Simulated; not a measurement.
What PBEsol and HSE06 cost for LiGa31As31

The system is a supercell of composition LiGa31As31. A run at the HSE06 level (63 atoms, 1×1×1 shifted k mesh) needed 83 s, on one NVIDIA GB200 GPU and 8 threads of an Arm Neoverse V2. Every run below took under five minutes.

Cell: 63 atoms, edges of 11.320 Å, angles of 90°, 23.02 Å³ per atom. Single point with forces, populations and analysis of states, computed with an electronic-structure code. Settings: plane waves to 420 eV with PAW; a 1×1×1 shifted k mesh; spin-polarised; symmetry off. HSE06 took 83 s on one NVIDIA GB200 GPU and 8 threads of an Arm Neoverse V2. Result: largest force 0.137 eV/Å.

At one k point in this cell, the results of HSE06 may be off.

Starting cell: 63 atoms, edges of 11.320 Å, angles of 90°, 23.02 Å³ per atom. Its atoms' positions may differ from those above. Relaxation of the atoms, computed with an electronic-structure code. Further output: populations. Settings: plane waves to 420 eV with PAW; a 1×1×1 shifted k mesh; spin-polarised; symmetry off. PBEsol took 7.4 s on one NVIDIA GB200 GPU and 8 threads of an Arm Neoverse V2. Result: gap 0.06 eV, net moment 0.99 μB.

The HSE06 run was launched with:
    dft run in.yaml --threads 8 --pin off --max-ram 118750MiB --runs-dir r --events-out ev --progress --plain --backend cuda --devices 0, --max-vram 170GiB

Each time is the wall time of a single run on a host shared with other jobs, which makes it rough. Other jobs may have used the GPU too. The times of the program are those of a development build of December 2026. With spin, its times can include a search for a lower state. Gaps lie between the cell's highest filled and lowest empty level on the k mesh. The results hold for the settings shown, and need not be converged.
